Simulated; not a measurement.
# The cost of calculations on Mo16AlS36

The system is a supercell of composition Mo16AlS36 with a charge of −4 per cell. A run at the HSE06 level (53 atoms, 1×1×1 shifted k mesh) finished in 1.8 min, on one NVIDIA H100 GPU and 2 threads of an AMD EPYC 7R13 (Zen 3). Every run below took under five minutes.

Cell: 53 atoms, edges of 9.367, 9.367 and 12.083 Å, angles of 90°, 90° and 120°, 17.32 Å³ per atom. Single points with forces, computed with an electronic-structure code. Settings: a 1×1×1 shifted k mesh; spin-polarised; total moment held. Hardware for each run: one NVIDIA H100 GPU and 2 threads of an AMD EPYC 7R13 (Zen 3).

| Method | Basis | Gap (eV) | Largest force (eV/Å) | Net moment (μB) | Wall time |
| --- | --- | --- | --- | --- | --- |
| LDA | PAW (an earlier set), 420 eV | 0.10 | 0.400 | 1.00 | 20 s |
| PBEsol | PAW (an earlier set), 420 eV | 0.14 | 0.230 | 1.00 | 17 s |
| r²SCAN | PAW (an earlier set), 500 eV | 0.28 | 0.277 | 1.00 | 23 s |
| HSE06 | PAW (an earlier set), 420 eV | – | 0.619 | – | 1.8 min |

No ratio to LDA is drawn for r²SCAN or HSE06, because of different settings or searches for a lower state. At one k point in this cell, the results of HSE06 may be off.

Each time is the wall time of a single run on a shared host, where other jobs can slow it. Other jobs may have used the GPU too. The program was a development build of December 2026, and later builds may differ in speed. With spin, its times can include a search for a lower state. Gaps lie between the cell's highest filled and lowest empty level on the k mesh. The 1×1×1 mesh is coarse, and a denser one would cost more. Some runs may not have reached the lowest state. The results hold for the settings shown, and need not be converged.
